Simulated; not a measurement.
The cost of calculations on C5H6BrFS

C5H6BrFS (SMILES CC(=C=S)CC(F)Br) has 14 atoms, and is taken here as neutral and with spin multiplicity 1. A run at the r²SCAN-D4/def2-SVP level (164 basis functions) finished in 3.3 s, on 4 threads of an Arm Neoverse V1.

Neighbour distances include: C–Br 1.97 Å, C–S 1.56 Å, C–F 1.35 Å, C–C 1.30 to 1.52 Å. Single points, run with an electronic-structure code. Hardware for each run: 4 threads of an Arm Neoverse V1.

Method     Basis                     Energy (hartree)  Wall time  Notes
r²SCAN-D4  def2-SVP (164 functions)  −3265.44483       3.3 s      no search from other starts
HF         STO-3G (63 functions)     −3226.33199       0.38 s

No cost ratio is given, since the runs differ in settings.

The r²SCAN-D4/def2-SVP run was launched with:
    dft run input.yaml --threads 4 --pin off --max-ram 7830MiB --events-out events.jsonl --progress --plain --runs-dir runs

Each time is the wall time of a single run on a host shared with other jobs, which makes it rough. The program was a development build of December 2026, and later builds may differ in speed. Unless noted, its times include a search for a lower state from other starts. Results belong to these settings; their convergence is not shown here.
